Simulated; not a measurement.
# SrTi2O4 at 2 levels of theory: results, times and hardware

The system is a crystal of composition SrTi2O4. A run at the r²SCAN level (7 atoms, 6×10×6 k mesh) needed 26 s, on 1 thread of an Intel Xeon 6975P-C (Granite Rapids). Every run below took under five minutes.

Cell: 7 atoms, space group P2/m, edges of 4.991, 3.077 and 6.054 Å, angles of 90°, 90.2° and 90°, 13.29 Å³ per atom. Single points with forces and stress, computed with an electronic-structure code. Settings: a 6×10×6 k mesh; no spin polarisation. Each one ran with 1 thread of an Intel Xeon 6975P-C (Granite Rapids).
- PBE (plane waves to 420 eV with PAW; also bands on a path, DOS, Bader charges, populations and fields on a grid): 86 s; no gap, pressure 0.0 GPa, largest force 0.010 eV/Å
- r²SCAN (plane waves to 500 eV with PAW): 26 s; no gap, pressure −3.1 GPa, largest force 0.275 eV/Å

No ratio is drawn from the two times, since the runs differ in settings.

The r²SCAN run was launched with `dft run input.yaml --threads 1 --pin off --max-ram 2560MiB --backend cpu --events-out ev --progress --plain --runs-dir out`.

Each time is the wall time of a single run on a host shared with other jobs, which makes it rough. The times of the program are those of a development build of December 2026. Results belong to these settings; their convergence is not shown here.
